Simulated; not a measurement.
What HF and r²SCAN cost for C5H6FNO

C5H6FNO (SMILES N#CC1COCC1F) has 14 atoms, and is taken here as neutral and with spin multiplicity 1. A run at the r²SCAN-D4/def2-SVP level (142 basis functions) needed 3.9 s, on 2 threads of an Arm Neoverse V2. Every run below took under ten seconds.

Neighbour distances include: C–F 1.37 Å, C–O 1.40 to 1.41 Å, C–N 1.14 Å, C–C 1.44 to 1.55 Å. Single points, run with an electronic-structure code. Each run used 2 threads of an Arm Neoverse V2.

Method     Basis                     Energy (hartree)  HOMO–LUMO gap (eV)  Wall time  Notes
r²SCAN-D4  def2-SVP (142 functions)  −423.37386        6.60                3.9 s      no search from other starts
HF         STO-3G (46 functions)     −416.13909        –                   0.30 s

No ratio is drawn from the two times, since the runs differ in settings.

The r²SCAN-D4/def2-SVP run was launched with:
    dft run input.yaml --threads 2 --pin off --max-ram 5220MiB --events-out events.jsonl --progress --plain --runs-dir runs

Times are wall-clock times, each measured once on a host shared with other jobs, which makes it rough. The program was a development build of December 2026, and later builds may differ in speed. Unless noted, its times include a search for a lower state from other starts. The results hold for the settings shown, and need not be converged.
